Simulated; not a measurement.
# How long does r²SCAN take for CH6BBrSi?

CH6BBrSi (SMILES [BH3-][Si+](C)Br) has 10 atoms, and is taken here as neutral and with spin multiplicity 1. A run at the r²SCAN-D4/def2-SVP level (108 basis functions) finished in 7.6 s, on 2 threads of an Intel Xeon at 2.5 GHz (Skylake/Cascade Lake). Every run below took under ten seconds.

Neighbour distances include: Si–Br 2.27 Å, Si–C 1.91 Å, B–Si 1.94 Å, C–H 1.09 Å. Single points, computed with an electronic-structure code. Each one ran with 2 threads of an Intel Xeon at 2.5 GHz (Skylake/Cascade Lake).

| Method | Basis | Energy (hartree) | Wall time | Notes |
| --- | --- | --- | --- | --- |
| r²SCAN-D4 | def2-SVP (108 functions) | −2929.68471 | 7.6 s | no search from other starts |
| HF | STO-3G (43 functions) | −2895.54646 | 2.2 s |  |

No ratio is drawn from the two times, since the runs differ in settings. A busy host probably lengthened the run of HF/STO-3G.

The r²SCAN-D4/def2-SVP run was launched with `dft run input.yaml --threads 2 --pin off --max-ram 4350MiB --events-out events.jsonl --progress --plain --runs-dir runs`.

Each time is the wall time of a single run on a shared host, where other jobs can slow it. The times of the program are those of a development build of December 2026. Unless noted, its times include a search for a lower state from other starts. The results hold for the settings shown, and need not be converged.
